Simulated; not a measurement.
# Timings for TiH2O2I2: r²SCAN, CCSD(T) and more

TiH2O2I2 has 7 atoms, and is taken here as neutral and with spin multiplicity 3, which need not be its ground state. A run at the CCSD(T)/def2-SVP level (121 basis functions) took 4.9 min, on 2 threads of an Arm Neoverse V2. Every run below took under ten minutes.

Neighbour distances: I–I 3.25 Å, Ti–I 2.79 Å, Ti–O 1.77 Å, O–H 0.96 Å. Single points, computed with an electronic-structure code. Settings: unrestricted; core potential. Hardware for each run: 2 threads of an Arm Neoverse V2.
- MP2 (def2-TZVPP, 254 functions; 15 frozen orbitals): 1.9 min; energy −1594.74408 hartree, correlation energy −1.83997 hartree
- CCSD(T) (def2-SVP, 121 functions; 15 frozen orbitals): 4.9 min; energy −1593.49352 hartree, correlation energy −0.91657 hartree

No ratio is drawn from the two times, since the runs differ in settings.

Another geometry was used too. Neighbour distances: I–I 3.31 Å, Ti–I 2.76 Å, Ti–O 1.70 Å, O–H 0.96 Å. Single point, computed with an electronic-structure code. Settings: def2-SVP (121 functions); unrestricted; no search from other starts; core potential. r²SCAN-D4 took 9.6 s on 2 threads of an Arm Neoverse V2. Result: energy −1596.59375 hartree.

The CCSD(T)/def2-SVP run was launched with `dft run input.yaml --threads 2 --pin off --max-ram 5220MiB --events-out events.jsonl --progress --plain --runs-dir runs`.

Each time is the wall time of a single run on a shared host, where other jobs can slow it. The program was a development build of December 2026, and later builds may differ in speed. Unless noted, its times include a search for a lower state from other starts. Results belong to these settings; their convergence is not shown here.
